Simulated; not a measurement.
How long does CCSD(T) take for CH5FGe?

CH5FGe (SMILES F[CH2][GeH3]) has 8 atoms, and is taken here as neutral and with spin multiplicity 1. A run at the CCSD(T)/def2-TZVPP level (180 basis functions) needed 64 s, on 2 threads of an Arm Neoverse V1. Every run below took under five minutes.

Neighbour distances: Ge–C 1.97 Å, C–F 1.39 Å, Ge–H 1.54 Å, C–H 1.09 Å. Single points, run with an electronic-structure code. Hardware for each run: 2 threads of an Arm Neoverse V1.

Method     Basis                       Energy (hartree)  Correlation energy (hartree)  HOMO–LUMO gap (eV)  Dipole (D)  Wall time  Notes
LDA        def2-TZVPP (180 functions)  −2213.79441       –                             6.95                –           1.1 s
revPBE-D4  def2-TZVPP (180 functions)  −2217.79964       –                             7.06                –           1.9 s
B97M-V     def2-TZVPP (180 functions)  −2217.57116       –                             7.62                –           9.0 s
r²SCAN-D4  def2-TZVPP (180 functions)  −2217.91720       –                             7.80                1.47        4.3 s      also forces
BHLYP-D4   def2-TZVPP (180 functions)  −2217.91469       –                             11.32               –           2.5 s
HSE06-D4   def2-TZVPP (180 functions)  −2217.58091       –                             8.50                –           2.8 s
PBE0-D4    def2-TZVPP (180 functions)  −2217.58758       –                             9.28                –           2.6 s
PBE-QIDH   def2-TZVPP (180 functions)  −2217.24006       –                             –                   –           4.3 s      11 frozen orbitals
MP2        def2-QZVPP (353 functions)  −2216.65734       −0.98972                      –                   –           17 s       11 frozen orbitals
RPA@PBE    def2-TZVPP (180 functions)  −2216.67777       −1.11146                      –                   –           4.0 s      11 frozen orbitals
CCSD(T)    def2-TZVPP (180 functions)  −2216.35824       −0.73930                      –                   –           64 s       11 frozen orbitals

At the same numerical settings on the same kind of machine, PBE-QIDH/def2-TZVPP took about 3.7 times as long as LDA/def2-TZVPP, RPA@PBE/def2-TZVPP about 3.4 times and CCSD(T)/def2-TZVPP about 55 times. No ratio to LDA/def2-TZVPP is drawn for r²SCAN-D4/def2-TZVPP or MP2/def2-QZVPP, since the runs differ in settings.

The CCSD(T)/def2-TZVPP run was launched with:
    dft run in.yaml --threads 2 --pin off --events-out ev --progress --plain --max-ram 4352MiB

Times are wall-clock times, each measured once on a shared host, where other jobs can slow it. The times of the program are those of a development build of December 2026. Unless noted, its times include a search for a lower state from other starts. The results hold for the settings shown, and need not be converged.
